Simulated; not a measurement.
# Timings for ZnH3O2Br: BLYP and PBE0

ZnH3O2Br has 7 atoms, and is taken here as neutral and with spin multiplicity 1. A geometry optimisation at the PBE0/def2-SVP level (106 basis functions) took 1.7 min, on 2 threads of an Arm Neoverse V1. Every run below took under five minutes.

Neighbour distances at the start: Zn–O 1.76 to 1.79 Å, Br–H 1.50 Å, O–H 0.96 Å. No bond of normal length joins ZnH2O2 and HBr, which come within 2.20 Å. Geometry optimisation, run with an electronic-structure code. Settings: def2-SVP (106 functions). PBE0 took 1.7 min on 2 threads of an Arm Neoverse V1. Result: energy −4504.50365 hartree, dipole 3.26 D.

Neighbour distances at the start: Zn–O 1.80 to 1.86 Å, Br–H 1.49 Å, O–H 0.98 Å. No bond of normal length joins ZnH2O2 and HBr, which come within 2.26 Å. Geometry optimisation, run with an electronic-structure code. Settings: def2-mTZVP (126 functions). BLYP took 43 s on 4 threads of an Arm Neoverse N1. Result: energy −4505.98843 hartree, dipole 4.61 D.

The PBE0/def2-SVP run was launched with `dft run input.yaml --threads 2 --pin off --max-ram 3072MiB --backend cpu --events-out ev --progress --plain --runs-dir out`.

Each time is the wall time of a single run on a shared host, where other jobs can slow it. The program was a development build of December 2026, and later builds may differ in speed. Unless noted, its times include a search for a lower state from other starts. Results belong to these settings; their convergence is not shown here.
